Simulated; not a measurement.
# What HF and r²SCAN cost for CH3F2GaSe

CH3F2GaSe (SMILES [CH3][Ga]([F])[Se]F) has 8 atoms, and is taken here as neutral and with spin multiplicity 1. A run at the r²SCAN-D4/def2-SVP level (121 basis functions) took 2.8 s, on 2 threads of an Arm Neoverse V1. Every run below took under ten seconds.

Neighbour distances include: Ga–Se 2.37 Å, Se–F 1.87 Å, Ga–F 1.78 Å, Ga–C 2.04 Å. Single points, run with an electronic-structure code. Each run used 2 threads of an Arm Neoverse V1.

| Method | Basis | Energy (hartree) | HOMO–LUMO gap (eV) | Wall time | Notes |
| --- | --- | --- | --- | --- | --- |
| r²SCAN-D4 | def2-SVP (121 functions) | −4565.21198 | 2.72 | 2.8 s | no search from other starts |
| HF | STO-3G (54 functions) | −4509.66317 | – | 0.52 s |  |

No cost ratio is given, since the runs differ in settings.

The r²SCAN-D4/def2-SVP run was launched with `dft run input.yaml --threads 2 --pin off --max-ram 5220MiB --events-out events.jsonl --progress --plain --runs-dir runs`.

Each time is the wall time of a single run on a host shared with other jobs, which makes it rough. The program was a development build of December 2026, and later builds may differ in speed. Unless noted, its times include a search for a lower state from other starts. Results belong to these settings; their convergence is not shown here.
